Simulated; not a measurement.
CH4O4 at 11 levels of theory: results, times and hardware

CH4O4 (SMILES OC(O)(O)O) has 9 atoms, and is taken here as neutral and with spin multiplicity 1. A run at the CCSD(T)/def2-TZVPP level (211 basis functions) needed 3.1 min, on 2 threads of an Arm Neoverse V1. Every run below took under five minutes.

Neighbour distances: C–O 1.38 Å, O–H 0.96 Å. Single points, computed with an electronic-structure code. Each run used 2 threads of an Arm Neoverse V1.

Method     Basis                       Energy (hartree)  Correlation energy (hartree)  HOMO–LUMO gap (eV)  Wall time  Notes
LDA        def2-TZVPP (211 functions)  −339.09517        –                             7.01                1.4 s
BLYP-D4    def2-TZVPP (211 functions)  −341.52703        –                             6.79                2.4 s
B97M-V     def2-TZVPP (211 functions)  −341.48782        –                             7.78                9.5 s
r²SCAN-D4  def2-TZVPP (211 functions)  −341.41842        –                             8.14                6.0 s      also forces
BHLYP-D4   def2-TZVPP (211 functions)  −341.41407        –                             12.08               3.5 s
HSE06-D4   def2-TZVPP (211 functions)  −341.21149        –                             8.90                4.0 s
PBE0-D4    def2-TZVPP (211 functions)  −341.22692        –                             9.68                3.6 s
B2PLYP     def2-TZVPP (211 functions)  −341.35706        –                             –                   6.5 s      5 frozen orbitals
MP2        def2-QZVPP (405 functions)  −341.04930        −1.21055                      –                   27 s       5 frozen orbitals
RPA@PBE    def2-TZVPP (211 functions)  −341.46123        −1.69570                      –                   6.0 s      5 frozen orbitals
CCSD(T)    def2-TZVPP (211 functions)  −340.99609        −1.17270                      –                   3.1 min    5 frozen orbitals

With matching settings and hardware, B2PLYP/def2-TZVPP took about 4.7 times as long as LDA/def2-TZVPP, RPA@PBE/def2-TZVPP about 4.3 times and CCSD(T)/def2-TZVPP about 130 times. No ratio to LDA/def2-TZVPP is drawn for r²SCAN-D4/def2-TZVPP or MP2/def2-QZVPP, since the runs differ in settings.

The CCSD(T)/def2-TZVPP run was launched with:
    dft run in.yaml --threads 2 --pin off --events-out ev --progress --plain --max-ram 4352MiB

Each time is the wall time of a single run on a host shared with other jobs, which makes it rough. The program was a development build of December 2026, and later builds may differ in speed. Unless noted, its times include a search for a lower state from other starts. Results belong to these settings; their convergence is not shown here.
